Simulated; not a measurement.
# Timings for SrGa31O48: PBE, HSE06 and more

The system is a supercell of composition SrGa31O48 with a charge of +1 per cell. A run at the HSE06 level (80 atoms, 1×1×1 k mesh) took 4.0 min, on 8 threads of an Intel Xeon Platinum 8488C (Sapphire Rapids), building on an earlier run. Every run below took under five minutes.

Cell: 80 atoms, edges of 10.798 Å, angles of 55.9°, 10.06 Å³ per atom. Single points with forces, run with an electronic-structure code. Settings: a 1×1×1 k mesh; spin-polarised; total moment held. Each run used 8 threads of an Intel Xeon Platinum 8488C (Sapphire Rapids).

| Method | Basis | Gap (eV) | Largest force (eV/Å) | Net moment (μB) | Wall time | Notes |
| --- | --- | --- | --- | --- | --- | --- |
| PBE | PAW (an earlier set), 420 eV | 0.35 | 0.015 | 2.00 | 5.0 s | started from an earlier run |
| r²SCAN | PAW (an earlier set), 500 eV | 0.52 | 0.271 | 2.00 | 25 s |  |
| HSE06 | PAW (an earlier set), 420 eV | 1.13 | 0.528 | 2.00 | 4.0 min | started from an earlier run; also populations, field gradients and analysis of states |

No ratio to PBE is drawn for r²SCAN or HSE06, since the runs differ in settings. The gap is 0.78 eV wider with HSE06 than with PBE. At one k point in this cell, the results of HSE06 may be off.

The HSE06 run was launched with `dft run input.yaml --threads 8 --pin off --max-ram 19783MiB --backend cpu --events-out ev --progress --plain --runs-dir out`.

Each time is the wall time of a single run on a shared host, where other jobs can slow it. The times of the program are those of a development build of December 2026. With spin, its times can include a search for a lower state. Gaps lie between the cell's highest filled and lowest empty level on the k mesh. The 1×1×1 mesh is coarse, and a denser one would cost more. The results hold for the settings shown, and need not be converged.
